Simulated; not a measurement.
# The cost of calculations on CH7BO3

CH7BO3 has 12 atoms, and is taken here as neutral and with spin multiplicity 1. A run at the CCSD(T)/def2-TZVPP level (253 basis functions) needed 23 s, on 8 threads of an Intel Xeon 6975P-C (Granite Rapids). Every run below took under a minute.

Neighbour distances include: C–O 1.42 Å, B–O 1.38 to 1.58 Å, O–H 0.96 to 1.19 Å, C–H 1.09 Å. The geometry comes from a search for a transition state. Single points, computed with an electronic-structure code. Each one ran with 8 threads of an Intel Xeon 6975P-C (Granite Rapids).

| Method | Basis | Energy (hartree) | Correlation energy (hartree) | HOMO–LUMO gap (eV) | Wall time | Notes |
| --- | --- | --- | --- | --- | --- | --- |
| LDA | def2-TZVPP (253 functions) | −290.72829 | – | – | 0.55 s |  |
| PBE-D4 | def2-TZVPP (253 functions) | −292.67847 | – | – | 0.75 s |  |
| B97M-V | def2-TZVPP (253 functions) | −292.94912 | – | – | 2.0 s |  |
| r²SCAN-D4 | def2-TZVPP (253 functions) | −292.86037 | – | – | 1.2 s |  |
| HF | STO-3G (32 functions) | −287.34650 | – | – | 0.10 s |  |
| B3LYP-D4 | def2-TZVPP (253 functions) | −293.03089 | – | – | 0.90 s |  |
| PBE0-D4 | def2-TZVPP (253 functions) | −292.68763 | – | 8.85 | 0.90 s |  |
| ωB97M-V | def2-TZVPP (253 functions) | −292.89835 | – | – | 2.3 s |  |
| PBE-QIDH | def2-TZVPP (253 functions) | −292.64411 | – | – | 1.8 s | 5 frozen orbitals |
| MP2 | def2-QZVPP (495 functions) | −292.49798 | −1.11882 | – | 8.5 s | 5 frozen orbitals |
| RPA@PBE | def2-TZVPP (253 functions) | −292.94308 | −1.63741 | – | 1.9 s | 5 frozen orbitals |
| CCSD(T) | def2-TZVPP (253 functions) | −292.47038 | −1.10521 | – | 23 s | 5 frozen orbitals |

At the same numerical settings on the same kind of machine, PBE-QIDH/def2-TZVPP took about 0.88 times as long as B97M-V/def2-TZVPP, RPA@PBE/def2-TZVPP about as long and CCSD(T)/def2-TZVPP about 12 times. A ratio under one can come from fewer iterations or a quieter host. No ratio to B97M-V/def2-TZVPP is drawn for B3LYP-D4/def2-TZVPP, PBE0-D4/def2-TZVPP or MP2/def2-QZVPP, because of different settings or a very short run.

The CCSD(T)/def2-TZVPP run was launched with `dft run in.yaml --threads 8 --pin off --events-out ev --progress --plain --max-ram 19148MiB`.

Each time is the wall time of a single run on a host shared with other jobs, which makes it rough. The times of the program are those of a development build of December 2026. Unless noted, its times include a search for a lower state from other starts. Results belong to these settings; their convergence is not shown here.
